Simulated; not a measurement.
# How long does r²SCAN take for AgPF4?

AgPF4 has 6 atoms, and is taken here as neutral and with spin multiplicity 3, which need not be its ground state. A run at the r²SCAN-D4/def2-SVP level (105 basis functions) took 6.3 s, on 2 threads of an Arm Neoverse V2. Every run below took under ten seconds.

Neighbour distances: Ag–F 1.88 to 1.92 Å, P–F 1.64 Å. No bond of normal length joins AgF2 and PF2, which come within 2.59 Å. Single points, run with an electronic-structure code. Settings: unrestricted. Each one ran with 2 threads of an Arm Neoverse V2.
- r²SCAN-D4 (def2-SVP, 105 functions; no search from other starts; core potential): 6.3 s; energy −887.08522 hartree
- HF (STO-3G, 56 functions): 7.5 s; energy −5875.63529 hartree

No ratio is drawn from the two times, since the runs differ in settings.

The r²SCAN-D4/def2-SVP run was launched with `dft run input.yaml --threads 2 --pin off --max-ram 5220MiB --events-out events.jsonl --progress --plain --runs-dir runs`.

Each time is the wall time of a single run on a host shared with other jobs, which makes it rough. The times of the program are those of a development build of December 2026. Unless noted, its times include a search for a lower state from other starts. Results belong to these settings; their convergence is not shown here.
